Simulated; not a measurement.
# How long does PBE0 take for C12H14In2?

C12H14In2 has 28 atoms, and is taken here as neutral and with spin multiplicity 3, which need not be its ground state. A run at the PBE0-D4/def2-SVP level (290 basis functions) needed 63 s, on 4 threads of an Arm Neoverse V1. Every run below took under five minutes.

Neighbour distances include: In–In 3.35 Å, In–C 2.23 to 2.72 Å, C–C 1.40 to 1.42 Å, In–H 1.74 Å. Single points, run with an electronic-structure code. Settings: def2-SVP (290 functions); unrestricted; no search from other starts; core potential. Hardware for each run: 4 threads of an Arm Neoverse V1.
- PBE-D4 (started from an earlier run): 26 s; energy −844.85911 hartree
- r²SCAN-D4 (started from an earlier run): 44 s; energy −845.30209 hartree
- PBE0-D4: 63 s; energy −844.89928 hartree

No ratio to PBE-D4 is drawn for r²SCAN-D4 or PBE0-D4, because of different settings or a start from an earlier run.

The PBE0-D4 run was launched with `dft run in.yaml --threads 4 --pin off --events-out ev --progress --plain --max-ram 6963MiB`.

Each time is the wall time of a single run on a host shared with other jobs, which makes it rough. The program was a development build of December 2026, and later builds may differ in speed. The results hold for the settings shown, and need not be converged.
